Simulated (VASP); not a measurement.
Timings for Si4C4H2: PBE, HSE06 and more

The system is a slab of composition Si4C4H2. A run at the HSE06 level (10 atoms, 6×6×1 k mesh) needed 22 min in VASP, with 1 MPI rank on an Intel Xeon.

Starting cell: 10 atoms, edges of 3.080, 3.080 and 23.790 Å, angles of 90°, 90° and 120°. Relaxations of the atoms, computed with VASP 6.6.1. Settings: plane waves to 450 eV with PAW (C, H, Si); an 8×8×1 k mesh; no spin polarisation.

Method  Gap (eV)  Wall time  Hardware
LDA     2.48      6.5 min    1 MPI rank, Intel Xeon 6975P-C (Granite Rapids)
PBE     2.52      3.8 min    1 MPI rank, Intel Xeon 6975P-C (Granite Rapids)
r²SCAN  2.94      36 min     1 MPI rank, Intel Xeon Platinum 8259CL (Cascade Lake)

No ratio to PBE is drawn for r²SCAN, since the runs differ in hardware and settings. The gap is 0.42 eV wider with r²SCAN than with PBE. A busy host probably lengthened the run of PBE.

Another structure of this composition: 10 atoms, edges of 3.080, 3.080 and 25.790 Å, angles of 90°, 90° and 120°. Single points with forces and stress, run with VASP 6.6.1. Settings: plane waves to 520 eV with PAW (C, H, Si); a 6×6×1 k mesh; no spin polarisation. Hardware for each run: 1 MPI rank on an Intel Xeon.

Method  Gap (eV)  Largest force (eV/Å)  Wall time  Notes
PBE     2.46      0.691                 72 s
HSE06   3.42      0.744                 22 min     PRECFOCK = Fast

No cost ratio is given, since the runs differ in settings. The gap is 0.96 eV wider with HSE06 than with PBE. The forces show that the atoms are well away from equilibrium. The time of HSE06 includes a first step with PBE, which took 77 s.

Each step of the HSE06 run was launched with:
    mpirun -np 1 vasp_std > vasp.out

Each time is the wall time of a single run on a shared host, where other jobs can slow it. Gaps lie between the cell's highest filled and lowest empty level on the k mesh. Results belong to these settings; their convergence is not shown here.
